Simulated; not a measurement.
# How long does CCSD(T) take for C3H8O3SSi?

C3H8O3SSi (SMILES [CH2]CC([S])O[SiH](O)O) has 16 atoms, and is taken here as neutral and with spin multiplicity 3, which need not be its ground state. A run at the CCSD(T)/def2-SVP level (160 basis functions) needed 7.9 min, on 2 threads of an Intel Xeon at 2.7 GHz. Every run below took under ten minutes.

Neighbour distances include: C–S 1.82 Å, Si–O 1.64 to 1.68 Å, C–O 1.38 Å, C–C 1.48 to 1.53 Å. Single points, run with an electronic-structure code. Settings: unrestricted. Each run used 2 threads of an Intel Xeon at 2.7 GHz.

| Method | Basis | Energy (hartree) | Correlation energy (hartree) | Wall time | Notes |
| --- | --- | --- | --- | --- | --- |
| MP2 | def2-TZVPP (382 functions) | −1031.02834 | −1.45871 | 1.8 min | 16 frozen orbitals |
| CCSD(T) | def2-SVP (160 functions) | −1030.15012 | −1.24939 | 7.9 min | 16 frozen orbitals |

No ratio is drawn from the two times, since the runs differ in settings.

The CCSD(T)/def2-SVP run was launched with `dft run input.yaml --threads 2 --pin off --max-ram 5220MiB --events-out events.jsonl --progress --plain --runs-dir runs`.

Each time is the wall time of a single run on a shared host, where other jobs can slow it. The times of the program are those of a development build of December 2026. Unless noted, its times include a search for a lower state from other starts. Results belong to these settings; their convergence is not shown here.
